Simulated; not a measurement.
C4H4BFS: results and run times by method

C4H4BFS (SMILES FB1C=CC=C1S) has 11 atoms, and is taken here as neutral and with spin multiplicity 1. A run at the CCSD(T)/def2-SVP level (122 basis functions) took 62 s, on 2 threads of an AMD EPYC (Zen 3).

Neighbour distances include: C–S 1.75 Å, B–F 1.32 Å, C–C 1.35 to 1.50 Å, B–C 1.56 to 1.61 Å. Single points, run with an electronic-structure code. Hardware for each run: 2 threads of an AMD EPYC (Zen 3).

Method   Basis                       Energy (hartree)  Correlation energy (hartree)  Wall time  Notes
MP2      def2-TZVPP (284 functions)  −676.72787        −1.13255                      35 s       11 frozen orbitals
CCSD(T)  def2-SVP (122 functions)    −676.12376        −0.98770                      62 s       11 frozen orbitals

No ratio is drawn from the two times, since the runs differ in settings.

Another geometry was used too. Neighbour distances include: C–S 1.75 Å, B–F 1.31 Å, C–C 1.35 to 1.47 Å, B–C 1.56 to 1.60 Å. Single point, run with an electronic-structure code. Settings: def2-SVP (122 functions); no search from other starts. r²SCAN-D4 took 7.2 s on 2 threads of an AMD EPYC (Zen 3). Result: energy −677.22209 hartree, HOMO–LUMO gap 1.69 eV.

The CCSD(T)/def2-SVP run was launched with:
    dft run input.yaml --threads 2 --pin off --max-ram 5220MiB --events-out events.jsonl --progress --plain --runs-dir runs

Each time is the wall time of a single run on a host shared with other jobs, which makes it rough. The times of the program are those of a development build of December 2026. Unless noted, its times include a search for a lower state from other starts. Results belong to these settings; their convergence is not shown here.
